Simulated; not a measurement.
# The cost of calculations on VSO5

The system is a crystal of composition VSO5. A run at the r²SCAN+U level (14 atoms, 4×4×5 k mesh) finished in 16 s, on 4 threads of an Intel Xeon Platinum 8488C (Sapphire Rapids).

Cell: 14 atoms, space group P4/n, edges of 6.261, 6.261 and 4.101 Å, angles of 90°, 11.48 Å³ per atom. Single points with forces and stress, run with an electronic-structure code.

| Method | Basis | k mesh | Gap (eV) | Pressure (GPa) | Largest force (eV/Å) | Net moment (μB) | Wall time | Hardware | Notes |
| --- | --- | --- | --- | --- | --- | --- | --- | --- | --- |
| PBE | PAW, 420 eV | 4×4×4 | 0.73 | 4.7 | 1.729 | 2.00 | 95 s | 1 thread, Intel Xeon at 2.5 GHz (Skylake/Cascade Lake) | spin-polarised; also populations |
| r²SCAN+U | PAW (an earlier set), 500 eV | 4×4×5 | none | −1.8 | 1.902 | – | 16 s | 4 threads, Intel Xeon Platinum 8488C (Sapphire Rapids) | U = 1 eV on V; no spin polarisation |

No cost ratio is given, since the runs differ in hardware and settings. The forces show that the atoms are well away from equilibrium.

The r²SCAN+U run was launched with `dft run input.yaml --threads 4 --pin off --max-ram 10240MiB --backend cpu --events-out ev --progress --plain --runs-dir out`.

Each time is the wall time of a single run on a host shared with other jobs, which makes it rough. The times of the program are those of a development build of December 2026. With spin, its times can include a search for a lower state. Gaps are read on the k mesh, which can miss the band edges. The results hold for the settings shown, and need not be converged.
